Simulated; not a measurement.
# The cost of calculations on C4H10AlF

C4H10AlF (SMILES [CH3][AlH][CH](C)CF) has 16 atoms, and is taken here as neutral and with spin multiplicity 1. A geometry optimisation at the PBE0/STO-3G level (44 basis functions) finished in 24 s, on 1 thread of an Arm Neoverse N1.

Neighbour distances at the start include: Al–C 2.00 Å, C–F 1.41 Å, C–C 1.51 to 1.64 Å, Al–H 1.61 Å. Geometry optimisations, computed with an electronic-structure code.
- PBE-D4 (def2-SVP, 138 functions): 2.4 min on 2 threads of an Intel Xeon Platinum 8375C (Ice Lake); energy −499.98123 hartree, dipole 1.68 D
- PBE0 (STO-3G, 44 functions; no search from other starts): 24 s on 1 thread of an Arm Neoverse N1; energy −494.10891 hartree, dipole 1.37 D

No ratio is drawn from the two times, since the runs differ in hardware and settings.

The PBE0/STO-3G run was launched with `dft run input.yaml --threads 1 --pin off --max-ram 2048MiB --backend cpu --events-out ev --progress --plain --runs-dir out`.

Times are wall-clock times, each measured once on a host shared with other jobs, which makes it rough. The times of the program are those of a development build of December 2026. Unless noted, its times include a search for a lower state from other starts. The results hold for the settings shown, and need not be converged.
